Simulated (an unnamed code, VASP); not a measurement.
# How long does HSE06 take for Ga16BN14?

The system is a supercell of composition Ga16BN14 with a charge of +1 per cell. A run at the HSE06 level (31 atoms, 1×1×1 shifted k mesh) took 22 s in the unnamed code, on 8 threads of an Intel Xeon 6975P-C (Granite Rapids), building on an earlier run.

Cell: 31 atoms, edges of 6.437, 6.437 and 10.487 Å, angles of 90°, 90° and 120°, 12.14 Å³ per atom. Single points with forces, computed with the unnamed code. Settings: a 1×1×1 shifted k mesh; no spin polarisation. Hardware for each run: 8 threads of an Intel Xeon 6975P-C (Granite Rapids).

| Method | Basis | Gap (eV) | Largest force (eV/Å) | Wall time | Notes |
| --- | --- | --- | --- | --- | --- |
| PBE | PAW (an earlier set), 550 eV | 0.42 | 0.020 | 2.6 s |  |
| r²SCAN | PAW (an earlier set), 500 eV | 0.56 | 0.264 | 3.0 s |  |
| HSE06 | PAW (an earlier set), 420 eV | 1.20 | 0.542 | 22 s | started from an earlier run; also populations and analysis of states |

No ratio to PBE is drawn for r²SCAN or HSE06, since the runs differ in settings. At one k point in this cell, the results of HSE06 may be off.

Cell: 31 atoms, edges of 6.437, 6.437 and 10.487 Å, angles of 90°, 90° and 120°, 12.14 Å³ per atom. Its atoms' positions may differ from those above. Single point with forces and stress, run with VASP 6.6.1. Settings: plane waves to 520 eV with PAW (B, Ga_d, N); a 1×1×1 shifted k mesh; no spin polarisation; symmetry off; PBE0 (PRECFOCK = Fast). Result: largest force 2.584 eV/Å.

The forces show that the atoms are well away from equilibrium.

The HSE06 run was launched with `dft run input.yaml --threads 8 --pin off --max-ram 19783MiB --backend cpu --events-out ev --progress --plain --runs-dir out`.

Each time is the wall time of a single run on a shared host, where other jobs can slow it. The unnamed code was a development build of December 2026, and later builds may differ in speed. Gaps lie between the cell's highest filled and lowest empty level on the k mesh. The 1×1×1 mesh is coarse, and a denser one would cost more. The results hold for the settings shown, and need not be converged.
